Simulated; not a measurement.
# How long does CCSD(T) take for C2Br2F4?

C2Br2F4 (SMILES FC(F)(Br)C(F)(F)Br) has 8 atoms, and is taken here as neutral and with spin multiplicity 1. A run at the CCSD(T)/def2-TZVPP level (282 basis functions) took 16 s, on one NVIDIA H100 GPU and 2 threads of an AMD EPYC 7R13 (Zen 3). Every run below took under a minute.

Neighbour distances: C–Br 1.93 Å, C–F 1.33 Å, C–C 1.56 Å. Single points, run with an electronic-structure code. Each one ran with one NVIDIA H100 GPU and 2 threads of an AMD EPYC 7R13 (Zen 3).

| Method | Basis | Energy (hartree) | Correlation energy (hartree) | HOMO–LUMO gap (eV) | Dipole (D) | Wall time | Notes |
| --- | --- | --- | --- | --- | --- | --- | --- |
| LDA | def2-TZVPP (282 functions) | −5613.79716 | – | 5.28 | – | 3.2 s |  |
| revPBE-D4 | def2-TZVPP (282 functions) | −5623.51796 | – | 5.43 | – | 3.1 s |  |
| B97M-V | def2-TZVPP (282 functions) | −5623.02551 | – | 6.19 | – | 5.5 s |  |
| r²SCAN-D4 | def2-TZVPP (282 functions) | −5623.86689 | – | 5.93 | 0.53 | 4.6 s | also forces |
| CAM-B3LYP-D4 | def2-TZVPP (282 functions) | −5624.22438 | – | 10.24 | – | 5.5 s |  |
| HSE06-D4 | def2-TZVPP (282 functions) | −5623.03009 | – | 6.98 | – | 3.0 s |  |
| PBE0-D4 | def2-TZVPP (282 functions) | −5623.04072 | – | 7.77 | – | 3.5 s |  |
| PBE-QIDH | def2-TZVPP (282 functions) | −5622.35256 | – | – | – | 5.5 s | 24 frozen orbitals |
| MP2 | def2-QZVPP (520 functions) | −5621.23267 | −2.61398 | – | – | 11 s | 24 frozen orbitals |
| RPA@PBE | def2-TZVPP (282 functions) | −5621.14157 | −2.75545 | – | – | 8.0 s | 24 frozen orbitals |
| CCSD(T) | def2-TZVPP (282 functions) | −5620.43334 | −1.93338 | – | – | 16 s | 24 frozen orbitals |

No ratio to LDA/def2-TZVPP is drawn for the higher levels, because of different settings or a GPU on a shared host.

The CCSD(T)/def2-TZVPP run was launched with `dft run in.yaml --threads 2 --pin off --events-out ev --progress --plain --max-ram 32768MiB --backend cuda --devices 0, --max-vram 18GiB`.

Times are wall-clock times, each measured once on a shared host, where other jobs can slow it. Other jobs may have used the GPU too. The program was a development build of December 2026, and later builds may differ in speed. Unless noted, its times include a search for a lower state from other starts. The results hold for the settings shown, and need not be converged.
